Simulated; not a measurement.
# How long does B2PLYP take for IrF?

IrF (SMILES [F][Ir]) has 2 atoms, and is taken here as neutral and with spin multiplicity 3, which need not be its ground state. A geometry optimisation at the B2PLYP/def2-TZVPP level (87 basis functions) finished in 16 s, on 2 threads of an AMD EPYC 9R45 (Zen 5).

Neighbour distances at the start: Ir–F 1.84 Å. Geometry optimisations, run with an electronic-structure code. Settings: def2-TZVPP (87 functions); unrestricted; core potential. Each one ran with 2 threads of an AMD EPYC 9R45 (Zen 5).

| Method | Energy (hartree) | Dipole (D) | Wall time | Notes |
| --- | --- | --- | --- | --- |
| PBE-D4 | −204.10308 | 2.60 | 13 s |  |
| r²SCAN-D4 | −204.15847 | 2.83 | 21 s |  |
| B3LYP-D4 | −204.19078 | 3.19 | 10 s |  |
| B2PLYP | −203.95688 | – | 16 s | 1 frozen orbital |

No ratio to PBE-D4 is drawn for r²SCAN-D4, B3LYP-D4 or B2PLYP, because of possibly different numbers of steps.

The B2PLYP run was launched with `dft run input.yaml --threads 2 --pin off --max-ram 5120MiB --backend cpu --events-out ev --progress --plain --runs-dir out`.

Times are wall-clock times, each measured once on a shared host, where other jobs can slow it. The program was a development build of December 2026, and later builds may differ in speed. Unless noted, its times include a search for a lower state from other starts. Results belong to these settings; their convergence is not shown here.
